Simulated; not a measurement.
C5H13In: results and run times by method

C5H13In (SMILES C[CH2][InH][CH](C)C) has 19 atoms, and is taken here as neutral and with spin multiplicity 1. A run at the CCSD(T)/def2-TZVPP level (387 basis functions) finished in 17 s, on one NVIDIA H100 GPU and 2 threads of an AMD EPYC 7R13 (Zen 3). Every run below took under a minute.

Neighbour distances: In–C 2.17 to 2.19 Å, C–C 1.52 Å, In–H 1.75 Å, C–H 1.09 to 1.10 Å. Single points, run with an electronic-structure code. Settings: core potential. Each one ran with one NVIDIA H100 GPU and 2 threads of an AMD EPYC 7R13 (Zen 3).

Method      Basis                       Energy (hartree)  Correlation energy (hartree)  HOMO–LUMO gap (eV)  Dipole (D)  Wall time  Notes
BLYP-D4     def2-TZVPP (387 functions)  −388.38671        –                             3.23                –           3.0 s
revPBE-D4   def2-TZVPP (387 functions)  −388.56085        –                             3.40                –           2.7 s
B97M-V      def2-TZVPP (387 functions)  −388.54110        –                             3.55                –           3.8 s
r²SCAN-D4   def2-TZVPP (387 functions)  −388.47702        –                             3.78                0.75        4.0 s      also forces
HSE06-D4    def2-TZVPP (387 functions)  −388.27829        –                             4.39                –           2.9 s
PBE0-D4     def2-TZVPP (387 functions)  −388.29369        –                             5.14                –           3.2 s
r²SCANh-D4  def2-TZVPP (387 functions)  −388.45754        –                             4.44                –           2.9 s
PBE-QIDH    def2-TZVPP (387 functions)  −388.05358        –                             –                   –           3.7 s      9 frozen orbitals
MP2         def2-QZVPP (757 functions)  −387.59414        −1.43442                      –                   –           5.5 s      9 frozen orbitals
RPA@PBE     def2-TZVPP (387 functions)  −388.02888        −1.94813                      –                   –           4.8 s      9 frozen orbitals
CCSD(T)     def2-TZVPP (387 functions)  −387.44459        −1.29567                      –                   –           17 s       9 frozen orbitals

No ratio to BLYP-D4/def2-TZVPP is drawn for the higher levels, because of different settings or a GPU on a shared host.

The CCSD(T)/def2-TZVPP run was launched with:
    dft run in.yaml --threads 2 --pin off --events-out ev --progress --plain --max-ram 22528MiB --backend cuda --devices 0, --max-vram 18GiB

Each time is the wall time of a single run on a host shared with other jobs, which makes it rough. Other jobs may have used the GPU too. The program was a development build of December 2026, and later builds may differ in speed. Unless noted, its times include a search for a lower state from other starts. The results hold for the settings shown, and need not be converged.
